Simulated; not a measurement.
# V2H4O7 at 3 levels of theory: results, times and hardware

V2H4O7 has 13 atoms, and is taken here as neutral and with spin multiplicity 3, which need not be its ground state. A run at the PBE0-D4/def2-TZVP level (331 basis functions) needed 47 s, on 4 threads of an Intel Xeon Platinum 8175M (Skylake). Every run below took under a minute.

Neighbour distances include: V–V 2.71 Å, V–O 1.58 to 2.28 Å, O–O 1.41 Å, V–H 1.64 Å. Single points, computed with an electronic-structure code. Settings: def2-TZVP (331 functions); unrestricted; no search from other starts. Each run used 4 threads of an Intel Xeon Platinum 8175M (Skylake).
- PBE-D4 (started from an earlier run): 15 s; energy −2416.45922 hartree
- r²SCAN-D4 (started from an earlier run): 28 s; energy −2417.10611 hartree
- PBE0-D4: 47 s; energy −2416.35941 hartree

No ratio to PBE-D4 is drawn for r²SCAN-D4 or PBE0-D4, because of different settings or a start from an earlier run.

The PBE0-D4 run was launched with `dft run in.yaml --threads 4 --pin off --events-out ev --progress --plain --max-ram 8704MiB`.

Times are wall-clock times, each measured once on a host shared with other jobs, which makes it rough. The times of the program are those of a development build of December 2026. The results hold for the settings shown, and need not be converged.
